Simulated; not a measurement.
# Timings for Ta11SiN19: PBEsol, HSE06 and more

The system is a supercell of composition Ta11SiN19. A run at the HSE06 level (31 atoms, 1×1×1 shifted k mesh) needed 29 s, on 8 threads of an Intel Xeon Platinum 8488C (Sapphire Rapids), building on an earlier run. Every run below took under a minute.

Cell: 31 atoms, edges of 5.462, 10.924 and 10.235 Å, angles of 90°, 90° and 138.4°, 13.07 Å³ per atom. Single points with forces, run with an electronic-structure code. Settings: a 1×1×1 shifted k mesh; no spin polarisation. Hardware for each run: 8 threads of an Intel Xeon Platinum 8488C (Sapphire Rapids).
- PBEsol (plane waves to 550 eV with PAW (an earlier set)): 3.1 s; gap 0.91 eV, largest force 0.019 eV/Å
- r²SCAN (plane waves to 500 eV with PAW (an earlier set)): 4.5 s; gap 1.07 eV, largest force 0.393 eV/Å
- HSE06 (plane waves to 420 eV with PAW (an earlier set); started from an earlier run; also populations and analysis of states): 29 s; gap 1.71 eV, largest force 0.361 eV/Å

No ratio to PBEsol is drawn for r²SCAN or HSE06, since the runs differ in settings. At one k point in this cell, the results of HSE06 may be off.

The HSE06 run was launched with `dft run input.yaml --threads 8 --pin off --max-ram 19783MiB --backend cpu --events-out ev --progress --plain --runs-dir out`.

Times are wall-clock times, each measured once on a host shared with other jobs, which makes it rough. The program was a development build of December 2026, and later builds may differ in speed. Gaps lie between the cell's highest filled and lowest empty level on the k mesh. The 1×1×1 mesh is coarse, and a denser one would cost more. The results hold for the settings shown, and need not be converged.
